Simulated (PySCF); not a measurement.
The cost of calculations on C12H27P

C12H27P (SMILES CCC(C)P(C(C)CC)C(C)CC) has 40 atoms, and is taken here as neutral and with spin multiplicity 1. An NMR calculation at the PBE0/pcSseg-2 level (853 basis functions) needed 91 s in PySCF, on 2 threads of an Arm Neoverse V2. Every run below took under five minutes.

Neighbour distances: C–P 1.87 to 1.89 Å, C–C 1.52 to 1.54 Å, C–H 1.10 to 1.11 Å. NMR calculations, computed with PySCF 2.14.0 (with in-house routines). Settings: pcSseg-2 (853 functions); density fitting. Hardware for each run: 2 threads of an Arm Neoverse V2.

Method  Mean C shielding (ppm)  Mean H shielding (ppm)  HOMO–LUMO gap (eV)  Wall time
KT3     156.0                   30.15                   4.68                52 s
PBE0    159.8                   30.09                   6.50                91 s

No cost ratio is given, since the runs differ in settings.

Times are wall-clock times, each measured once on a shared host, where other jobs can slow it. The results hold for the settings shown, and need not be converged.
